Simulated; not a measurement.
# Timings for CH2FGaIn: HF and r²SCAN

CH2FGaIn (SMILES [F][Ga]1[CH2][In]1) has 6 atoms, and is taken here as neutral and with spin multiplicity 2. A run at the r²SCAN-D4/def2-SVP level (96 basis functions) took 5.7 s, on 2 threads of an Arm Neoverse V2.

Neighbour distances include: In–Ga 3.08 Å, In–C 2.59 Å, Ga–F 1.84 Å, Ga–C 2.20 Å. Single points, run with an electronic-structure code. Settings: unrestricted. Each one ran with 2 threads of an Arm Neoverse V2.
- r²SCAN-D4 (def2-SVP, 96 functions; no search from other starts; core potential): 5.7 s; energy −2253.74675 hartree
- HF (STO-3G, 57 functions): 28 s; energy −7720.37618 hartree

No cost ratio is given, since the runs differ in settings. ⟨S²⟩ of the unrestricted determinant reaches 1.81, against 0.75 for a pure spin state.

The r²SCAN-D4/def2-SVP run was launched with `dft run input.yaml --threads 2 --pin off --max-ram 4350MiB --events-out events.jsonl --progress --plain --runs-dir runs`.

Each time is the wall time of a single run on a host shared with other jobs, which makes it rough. The program was a development build of December 2026, and later builds may differ in speed. Unless noted, its times include a search for a lower state from other starts. The results hold for the settings shown, and need not be converged.
